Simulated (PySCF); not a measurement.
# The cost of calculations on MgHSCl

The system is MgHSCl in a periodic box. A run at the G₀W₀@PBE0 level (4 atoms, 1×1×1 k mesh) took 23 s in PySCF, on 2 threads of an Intel Xeon at 2.7 GHz, building on an earlier run. Every run below took under a minute.

Cell: 4 atoms, edges of 11.000, 14.000 and 10.000 Å, angles of 90°. Single points, computed with PySCF 2.14.0. Settings: Gaussian basis cc-pvdz (all-electron); a 1×1×1 k mesh; no spin polarisation; integrals read from an earlier run. Hardware for each run: 2 threads of an Intel Xeon at 2.7 GHz.

| Method | Gap (eV) | Correlation energy (eV/atom) | Wall time | Notes |
| --- | --- | --- | --- | --- |
| RPA@PBE | – | −3.348 | 29 s | 11 frozen bands; time includes a second solve with a finite-size correction |
| G₀W₀@PBE0 | 9.19 | – | 23 s | 11 frozen bands |

No ratio is drawn from the two times, because of a start from an earlier run. The 9.19 eV of G₀W₀@PBE0 is a quasiparticle gap; its starting point has 5.78 eV.

The G₀W₀@PBE0 run was launched with `OMP_NUM_THREADS=2 python -u run.py > log`.

Each time is the wall time of a single run on a shared host, where other jobs can slow it. Gaps lie between the cell's highest filled and lowest empty level on the k mesh. Results belong to these settings; their convergence is not shown here.
